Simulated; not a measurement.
# How long does PBE0 take for C2H8AlClO?

C2H8AlClO (SMILES [CH3][Al-]([CH3])([OH2+])[Cl]) has 13 atoms, and is taken here as neutral and with spin multiplicity 3, which need not be its ground state. A run at the PBE0/def2-SVPD level (178 basis functions) took 21 s, on 2 threads of an Arm Neoverse V1. Every run below took under five minutes.

Neighbour distances include: Al–Cl 2.18 Å, Al–O 2.03 Å, Al–C 1.95 to 1.96 Å, O–H 0.97 Å. Single point, run with an electronic-structure code. Settings: def2-SVPD (178 functions); unrestricted. PBE0 took 21 s on 2 threads of an Arm Neoverse V1. Result: energy −858.01806 hartree.

Another geometry was used too. Neighbour distances include: Al–Cl 2.17 Å, Al–O 2.02 Å, Al–C 1.95 to 1.96 Å, O–H 0.96 to 0.97 Å. Single point with forces, computed with an electronic-structure code. Settings: def2-mTZVPP (151 functions); unrestricted. r²SCAN-D4 took 1.8 min on 4 threads of an Intel Xeon at 2.5 GHz. Result: energy −858.70029 hartree, dipole 3.06 D.

The PBE0/def2-SVPD run was launched with `dft run input.yaml --threads 2 --pin off --max-ram 5220MiB --events-out events.jsonl --progress --plain --runs-dir runs`.

Times are wall-clock times, each measured once on a shared host, where other jobs can slow it. The times of the program are those of a development build of December 2026. Unless noted, its times include a search for a lower state from other starts. The results hold for the settings shown, and need not be converged.
